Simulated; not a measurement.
# The cost of calculations on Bi2Se2S

The system is a crystal of composition Bi2Se2S. A run at the HSE06 level (5 atoms, 4×4×4 k mesh) needed 1.8 min, on one NVIDIA H100 GPU and 2 threads of an AMD EPYC 7R13 (Zen 3).

Cell: 5 atoms, space group R-3m, edges of 9.917 Å, angles of 23.8°, 27.98 Å³ per atom. Single points with forces and stress, run with an electronic-structure code. Settings: no spin polarisation.

| Method | Basis | k mesh | Gap (eV) | Pressure (GPa) | Largest force (eV/Å) | Wall time | Hardware | Notes |
| --- | --- | --- | --- | --- | --- | --- | --- | --- |
| PBE | PAW, 420 eV | 6×6×6 | 0.34 | 2.1 | 0.184 | 3.4 s | 4 threads, Arm Neoverse V1 |  |
| r²SCAN | PAW, 500 eV | 8×8×8 | 0.60 | 0.9 | 0.038 | 16 s | 2 threads, AMD EPYC 7R13 (Zen 3) | also bands on a path |
| HSE06 | PAW, 420 eV | 4×4×4 | 0.78 | 0.1 | 0.215 | 1.8 min | 1 × NVIDIA H100 + 2 threads, AMD EPYC 7R13 (Zen 3) | also bands on a path |
| PBE0 | PAW, 420 eV | 4×4×4 | 1.35 | 0.1 | 0.234 | 2.3 min | 1 × NVIDIA H100 + 2 threads, AMD EPYC 7R13 (Zen 3) | also bands on a path |

No ratio to PBE is drawn for r²SCAN, HSE06 or PBE0, since the runs differ in hardware and settings.

Starting cell: 5 atoms, space group R-3m, edges of 9.660 Å, angles of 24.5°, 27.20 Å³ per atom. Relaxations of cell and atoms, computed with an electronic-structure code. Settings: a 6×6×6 k mesh; no spin polarisation. Each run used 2 threads of an AMD EPYC 7R13 (Zen 3).

| Method | Basis | Relaxed volume (Å³/atom) | Gap (eV) | Wall time |
| --- | --- | --- | --- | --- |
| PBE-D4 | PAW, 420 eV | 27.13 | 0.14 | 11 s |
| r²SCAN+rVV10 | PAW, 500 eV | 27.98 | 0.57 | 76 s |

No ratio is drawn from the two times, since the runs differ in settings.

The r²SCAN+rVV10 run was launched with `dft run input.yaml --threads 2 --pin off --max-ram 18432MiB --backend cpu --events-out ev --progress --plain --runs-dir out`.

Times are wall-clock times, each measured once on a shared host, where other jobs can slow it. Other jobs may have used the GPU too. The program was a development build of December 2026, and later builds may differ in speed. Gaps are read on the k mesh, which can miss the band edges. The results hold for the settings shown, and need not be converged.
